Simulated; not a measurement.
# The cost of calculations on VCu3Se2S2

The system is a crystal of composition VCu3Se2S2. A run at the HSE06 level (8 atoms, 4×4×4 k mesh) finished in 9.6 min, on 4 threads of an Arm Neoverse N1. Every run below took under ten minutes.

Cell: 8 atoms, space group Cmm2, edges of 5.481, 5.481 and 5.475 Å, angles of 90°, 90° and 92°, 20.55 Å³ per atom. Single points with forces and stress, run with an electronic-structure code. Settings: no spin polarisation.

| Method | Basis | k mesh | Gap (eV) | Pressure (GPa) | Largest force (eV/Å) | Wall time | Hardware | Notes |
| --- | --- | --- | --- | --- | --- | --- | --- | --- |
| PBE | PAW, 420 eV | 6×6×6 | 0.89 | 2.1 | 0.286 | 69 s | 4 threads, Arm Neoverse N1 | also bands on a path and fields on a grid |
| r²SCAN | PAW, 500 eV | 4×4×4 | 1.04 | 0.0 | 0.001 | 35 s | 2 threads, Arm Neoverse V1 |  |
| HSE06 | PAW, 420 eV | 4×4×4 | 1.79 | 0.5 | 0.400 | 9.6 min | 4 threads, Arm Neoverse N1 | also bands on a path and fields on a grid |
| PBE0 | PAW, 420 eV | 4×4×4 | 2.50 | 0.4 | 0.416 | 9.4 min | 4 threads, Arm Neoverse N1 | also bands on a path |

No ratio to PBE is drawn for r²SCAN, HSE06 or PBE0, since the runs differ in hardware or settings.

Starting cell: 8 atoms, space group Cmm2, edges of 5.536, 5.536 and 5.533 Å, angles of 90°, 90° and 92.2°, 21.18 Å³ per atom. Relaxation of cell and atoms, run with an electronic-structure code. Further output: fields on a grid. Settings: plane waves to 500 eV with PAW; a 4×4×4 k mesh; no spin polarisation. r²SCAN took 3.2 min on 4 threads of an Arm Neoverse N1. Result: relaxed volume 20.55 Å³/atom, gap 1.04 eV.

The HSE06 run was launched with `dft run input.yaml --threads 4 --pin off --max-ram 5529MiB --backend cpu --events-out ev --progress --plain --runs-dir out`.

Times are wall-clock times, each measured once on a shared host, where other jobs can slow it. The times of the program are those of a development build of December 2026. Gaps are read on the k mesh, which can miss the band edges. Results belong to these settings; their convergence is not shown here.
